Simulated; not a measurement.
# What BLYP and CCSD(T) cost for CH5GaOSe

CH5GaOSe (SMILES C[O][GaH][SeH]) has 9 atoms, and is taken here as neutral and with spin multiplicity 1. A run at the CCSD(T)/def2-TZVPP level (228 basis functions) needed 3.9 min, on 4 threads of an Arm Neoverse V1.

Neighbour distances include: Ga–Se 2.31 Å, Ga–O 1.78 Å, C–O 1.40 Å, Se–H 1.47 Å. Single points, run with an electronic-structure code. Hardware for each run: 4 threads of an Arm Neoverse V1.

| Method | Basis | Energy (hartree) | Correlation energy (hartree) | HOMO–LUMO gap (eV) | Dipole (D) | Wall time | Notes |
| --- | --- | --- | --- | --- | --- | --- | --- |
| BLYP-D4 | def2-TZVPP (228 functions) | −4442.92596 | – | 4.26 | – | 2.9 s |  |
| revPBE-D4 | def2-TZVPP (228 functions) | −4442.48383 | – | 4.41 | – | 3.7 s |  |
| B97M-V | def2-TZVPP (228 functions) | −4442.01404 | – | 4.77 | – | 13 s |  |
| r²SCAN-D4 | def2-TZVPP (228 functions) | −4442.76218 | – | 4.87 | 1.33 | 7.0 s | also forces |
| HSE06-D4 | def2-TZVPP (228 functions) | −4442.17663 | – | 5.52 | – | 7.0 s |  |
| PBE0-D4 | def2-TZVPP (228 functions) | −4442.18039 | – | 6.28 | – | 7.0 s |  |
| r²SCAN0-D4 | def2-TZVPP (228 functions) | −4442.71274 | – | 6.61 | – | 11 s |  |
| PBE-QIDH | def2-TZVPP (228 functions) | −4441.50702 | – | – | – | 9.0 s | 20 frozen orbitals |
| MP2 | def2-QZVPP (442 functions) | −4440.42582 | −1.49604 | – | – | 40 s | 20 frozen orbitals |
| RPA@PBE | def2-TZVPP (228 functions) | −4440.19644 | −1.43532 | – | – | 5.5 s | 20 frozen orbitals |
| CCSD(T) | def2-TZVPP (228 functions) | −4439.80727 | −0.97088 | – | – | 3.9 min | 20 frozen orbitals |

With matching settings and hardware, RPA@PBE/def2-TZVPP took about 0.42 times as long as B97M-V/def2-TZVPP, and CCSD(T)/def2-TZVPP about 18 times. A ratio under one can come from fewer iterations or a quieter host. No ratio to B97M-V/def2-TZVPP is drawn for the other higher levels, because of different settings or possibly different loads on the hosts.

The CCSD(T)/def2-TZVPP run was launched with `dft run in.yaml --threads 4 --pin off --events-out ev --progress --plain --max-ram 10444MiB`.

Times are wall-clock times, each measured once on a host shared with other jobs, which makes it rough. The times of the program are those of a development build of December 2026. Unless noted, its times include a search for a lower state from other starts. Results belong to these settings; their convergence is not shown here.
